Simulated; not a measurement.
What HF and r²SCAN cost for LiBHO

LiBHO has 4 atoms, and is taken here with a charge of −1 and with spin multiplicity 1. A run at the r²SCAN-D4/def2-SVPD level (63 basis functions) took 1.4 s, on 1 thread of an Arm Neoverse V1.

Neighbour distances: B–O 1.23 Å, Li–O 1.98 Å, Li–B 2.02 Å, Li–H 1.55 Å. Single points, computed with an electronic-structure code. Hardware for each run: 1 thread of an Arm Neoverse V1.

Method     Basis                     Energy (hartree)  Wall time  Notes
r²SCAN-D4  def2-SVPD (63 functions)  −108.09921        1.4 s      no search from other starts
HF         STO-3G (16 functions)     −106.06394        0.06 s

No ratio is drawn from the two times, since the runs differ in settings.

The r²SCAN-D4/def2-SVPD run was launched with:
    dft run input.yaml --threads 1 --pin off --max-ram 2610MiB --events-out events.jsonl --progress --plain --runs-dir runs

Times are wall-clock times, each measured once on a shared host, where other jobs can slow it. The program was a development build of December 2026, and later builds may differ in speed. Unless noted, its times include a search for a lower state from other starts. The results hold for the settings shown, and need not be converged.
